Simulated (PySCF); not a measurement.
# ReH2O5: results and run times by method

ReH2O5 has 8 atoms, and is taken here with a charge of −1 and with spin multiplicity 1. A run at the B3LYP level (112 basis functions) finished in 6.3 s in PySCF, on 2 threads of an Arm Neoverse V1, building on an earlier run.

Neighbour distances: Re–O 1.75 to 2.00 Å, O–H 0.98 Å. Single points with forces, computed with PySCF 2.14.0. Settings: Re def2-SVP with ECP60, O def2-SVP, H def2-SVP (112 functions); density fitting; started from an earlier run. Hardware for each run: 2 threads of an Arm Neoverse V1.
- BLYP: 7.4 s; energy −455.50046 hartree, HOMO–LUMO gap 3.19 eV
- BP86: 6.5 s; energy −455.69654 hartree, HOMO–LUMO gap 3.22 eV
- B3LYP: 6.3 s; energy −455.53850 hartree, HOMO–LUMO gap 4.92 eV
- TPSSh: 9.4 s; energy −455.51153 hartree, HOMO–LUMO gap 4.17 eV

No ratio to BLYP is drawn for B3LYP or TPSSh, because of a start from an earlier run.

The B3LYP run was launched with `OMP_NUM_THREADS=2 python run.py`.

Times are wall-clock times, each measured once on a host shared with other jobs, which makes it rough. Results belong to these settings; their convergence is not shown here.
